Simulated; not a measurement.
BeNH2: results and run times by method

BeNH2 has 4 atoms, and is taken here as neutral and with spin multiplicity 6, which need not be its ground state. A run at the CCSD(T)/def2-QZVPP level (153 basis functions) took 13 s, on 4 threads of an Arm Neoverse V2. Every run below took under a minute.

Neighbour distances: Be–N 1.67 Å, N–H 1.02 Å, Be–H 1.46 Å. Single points, computed with an electronic-structure code. Settings: def2-QZVPP (153 functions); unrestricted.

Method   Energy (hartree)  Correlation energy (hartree)  Wall time  Hardware                    Notes
BLYP     −70.25922         –                             8.0 s      1 thread, Arm Neoverse V2
PBE      −70.19088         –                             6.0 s      1 thread, Arm Neoverse V2
B97M-V   −70.29187         –                             20 s       1 thread, Arm Neoverse V2
r²SCAN   −70.26243         –                             11 s       1 thread, Arm Neoverse V2
HF       −69.95207         –                             3.5 s      1 thread, Arm Neoverse V2
B3LYP    −70.29613         –                             6.5 s      1 thread, Arm Neoverse V2
PBE0     −70.20724         –                             3.4 s      1 thread, Arm Neoverse V2
ωB97M-V  −70.24174         –                             32 s       1 thread, Arm Neoverse V2
B2PLYP   −70.22622         –                             13 s       1 thread, Arm Neoverse V2   2 frozen orbitals
CCSD(T)  −70.14090         −0.18883                      13 s       4 threads, Arm Neoverse V2  2 frozen orbitals

No ratio to PBE is drawn for the higher levels, because of different hardware or searches for a lower state.

The CCSD(T) run was launched with:
    dft run in.yaml --threads 4 --pin off --events-out ev --progress --plain --max-ram 9574MiB

Times are wall-clock times, each measured once on a host shared with other jobs, which makes it rough. The program was a development build of December 2026, and later builds may differ in speed. Unless noted, its times include a search for a lower state from other starts. Results belong to these settings; their convergence is not shown here.
